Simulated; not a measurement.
# The cost of calculations on SiNH4OF3

SiNH4OF3 has 10 atoms, and is taken here as neutral and with spin multiplicity 1. A geometry optimisation at the BHLYP-D4/def2-SVP level (108 basis functions) took 86 s, on 2 threads of an Arm Neoverse N1.

Neighbour distances at the start: Si–F 1.58 to 1.59 Å, Si–O 1.64 Å, O–H 0.95 Å, N–H 1.01 to 1.03 Å. No bond of normal length joins SiHOF3 and NH3, which come within 2.21 Å. Geometry optimisation, computed with an electronic-structure code. Settings: def2-SVP (108 functions). BHLYP-D4 took 86 s on 2 threads of an Arm Neoverse N1. Result: energy −721.04032 hartree, dipole 3.12 D.

Neighbour distances at the start: Si–F 1.63 to 1.65 Å, Si–O 1.68 Å, O–H 0.98 Å, N–H 1.03 to 1.04 Å. No bond of normal length joins SiHOF3 and NH3, which come within 2.21 Å. Geometry optimisation, computed with an electronic-structure code. Settings: cc-pVDZ (108 functions). BLYP-D4 took 12 s on 4 threads of an Arm Neoverse V2. Result: energy −721.59808 hartree, dipole 5.11 D.

The BHLYP-D4/def2-SVP run was launched with `dft run input.yaml --threads 2 --pin off --max-ram 3072MiB --backend cpu --events-out ev --progress --plain --runs-dir out`.

Each time is the wall time of a single run on a shared host, where other jobs can slow it. The program was a development build of December 2026, and later builds may differ in speed. Unless noted, its times include a search for a lower state from other starts. Results belong to these settings; their convergence is not shown here.
